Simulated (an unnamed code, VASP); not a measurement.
What HSE06 cost for Sr4Mg4S4O4

The system is an interface cell of composition Sr4Mg4S4O4. A run at the HSE06 level (16 atoms, 6×6×1 k mesh) needed 37 s in the unnamed code, on 4 threads of an Intel Xeon 6975P-C (Granite Rapids).

Cell: 16 atoms, edges of 3.673, 3.673 and 20.828 Å, angles of 90°. Single points with fields on a grid, computed with the unnamed code. Settings: no spin polarisation. Each one ran with 4 threads of an Intel Xeon 6975P-C (Granite Rapids).

Method  Basis                         k mesh  Gap (eV)  Largest force (eV/Å)  Wall time  Notes
r²SCAN  PAW (an earlier set), 500 eV  8×8×2   2.46      0.078                 15 s       also forces
HSE06   PAW (an earlier set), 420 eV  6×6×1   3.12      –                     37 s

No ratio is drawn from the two times, since the runs differ in settings.

The cell is the same as above. Single point with forces, stress and fields on a grid, run with VASP 6.6.1. Settings: plane waves to 520 eV with PAW (Mg, O, S, Sr_sv); an 8×8×2 k mesh; no spin polarisation. PBE result: gap 2.08 eV, largest force 0.039 eV/Å.

The HSE06 run was launched with:
    dft run input.yaml --threads 4 --pin off --max-ram 10240MiB --backend cpu --events-out ev --progress --plain --runs-dir out

Each time is the wall time of a single run on a host shared with other jobs, which makes it rough. The times of the unnamed code are those of a development build of December 2026. Gaps lie between the cell's highest filled and lowest empty level on the k mesh. Results belong to these settings; their convergence is not shown here.
